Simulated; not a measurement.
# Ba4Ru at 2 levels of theory: results, times and hardware

The system is a crystal of composition Ba4Ru. A run at the r²SCAN level (5 atoms, 8×8×8 k mesh) needed 82 s, on 1 thread of an Intel Xeon Platinum 8488C (Sapphire Rapids). Every run below took under five minutes.

Cell: 5 atoms, space group I4/mmm, edges of 7.782 Å, angles of 133.3°, 133.3° and 68.2°, 49.05 Å³ per atom. Single points with forces and stress, computed with an electronic-structure code. Settings: an 8×8×8 k mesh; no spin polarisation. Each run used 1 thread of an Intel Xeon Platinum 8488C (Sapphire Rapids).
- PBE (plane waves to 420 eV with PAW; also bands on a path, DOS, Bader charges and populations): 2.9 min; no gap, pressure 0.0 GPa, largest force 0.002 eV/Å
- r²SCAN (plane waves to 500 eV with PAW): 82 s; no gap, pressure −0.1 GPa, largest force 0.105 eV/Å

No cost ratio is given, since the runs differ in settings.

The r²SCAN run was launched with `dft run input.yaml --threads 1 --pin off --max-ram 2560MiB --backend cpu --events-out ev --progress --plain --runs-dir out`.

Each time is the wall time of a single run on a shared host, where other jobs can slow it. The times of the program are those of a development build of December 2026. The results hold for the settings shown, and need not be converged.
